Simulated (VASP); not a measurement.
# ZrO2 at 2 levels of theory: results, times and hardware

The system is a periodic cell of composition ZrO2. A run at the r²SCAN level (3 atoms, 4×4×4 k mesh) finished in 45 s in VASP, with 1 MPI rank on an Intel Xeon. Every run below took under a minute.

Cell: 3 atoms, edges of 3.585 Å, angles of 60°, 10.86 Å³ per atom. Single points with forces and stress, run with VASP 6.6.1. Settings: a 4×4×4 k mesh; no spin polarisation.
- PBE (plane waves to 600 eV with PAW (O, Zr_sv); also fields on a grid): 10 s with 1 MPI rank on an AMD EPYC 9R45 (Zen 5); gap 3.39 eV, pressure 6.9 GPa, largest force 0.220 eV/Å
- r²SCAN (plane waves to 660 eV with PAW (O, Zr_sv)): 45 s with 1 MPI rank on an Intel Xeon; gap 3.91 eV, pressure 3.1 GPa, largest force 0.231 eV/Å

No ratio is drawn from the two times, since the runs differ in hardware and settings. The time of r²SCAN includes a first step with PBE, which took 12 s.

Each step of the r²SCAN run was launched with `mpirun -np 1 vasp_std > vasp.out`.

Times are wall-clock times, each measured once on a shared host, where other jobs can slow it. Gaps are read on the k mesh, which can miss the band edges. The results hold for the settings shown, and need not be converged.
